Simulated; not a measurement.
# Timings for CH2BSi: PBE, B3LYP and more

CH2BSi has 5 atoms, and is taken here with a charge of +1 and with spin multiplicity 1. A run at the B3LYP-D4/def2-TZVPP level (132 basis functions) took 1.1 s, on 2 threads of an Arm Neoverse V2.

Neighbour distances: Si–C 1.70 Å, B–C 1.50 Å, Si–H 1.49 Å, C–H 1.10 Å. Single points, run with an electronic-structure code. Settings: def2-TZVPP (132 functions). Each run used 2 threads of an Arm Neoverse V2.
- PBE-D4: 1.5 s; energy −352.93572 hartree
- r²SCAN-D4: 3.3 s; energy −353.09703 hartree
- B3LYP-D4: 1.1 s; energy −353.19468 hartree
- PBE0-D4: 1.0 s; energy −352.95045 hartree, HOMO–LUMO gap 2.17 eV
- ωB97M-V: 3.6 s; energy −353.10129 hartree

At the same numerical settings on the same kind of machine, r²SCAN-D4 took about 2.2 times as long as PBE-D4, and ωB97M-V about 2.4 times.

The B3LYP-D4 run was launched with `dft run in.yaml --threads 2 --pin off --events-out ev --progress --plain --max-ram 4352MiB`.

Each time is the wall time of a single run on a host shared with other jobs, which makes it rough. The times of the program are those of a development build of December 2026. Unless noted, its times include a search for a lower state from other starts. Results belong to these settings; their convergence is not shown here.
